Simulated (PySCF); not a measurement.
# What ωB97X-D and PBE0 cost for C6H14N2Si2

C6H14N2Si2 (SMILES C#CCN[Si]1(C)CC[SiH2]N1) has 24 atoms, and is taken here as neutral and with spin multiplicity 1. An NMR calculation at the PBE0/pcSseg-1 level (254 basis functions) finished in 65 s in PySCF, on 1 thread of an Arm Neoverse V2.

Neighbour distances include: Si–N 1.74 to 1.75 Å, Si–C 1.87 to 1.90 Å, C–N 1.45 Å, C–C 1.21 to 1.54 Å. NMR calculations, computed with PySCF 2.14.0 (with in-house routines). Settings: pcSseg-1 (254 functions); density fitting. Each run used 1 thread of an Arm Neoverse V2.
- PBE0 (continuum solvent, water): 65 s; mean C shielding 148.9 ppm, mean H shielding 29.51 ppm, HOMO–LUMO gap 7.48 eV
- ωB97X-D: 99 s; mean C shielding 149.0 ppm, mean H shielding 29.81 ppm, HOMO–LUMO gap 11.11 eV

No cost ratio is given, since the runs differ in settings.

Times are wall-clock times, each measured once on a shared host, where other jobs can slow it. Results belong to these settings; their convergence is not shown here.
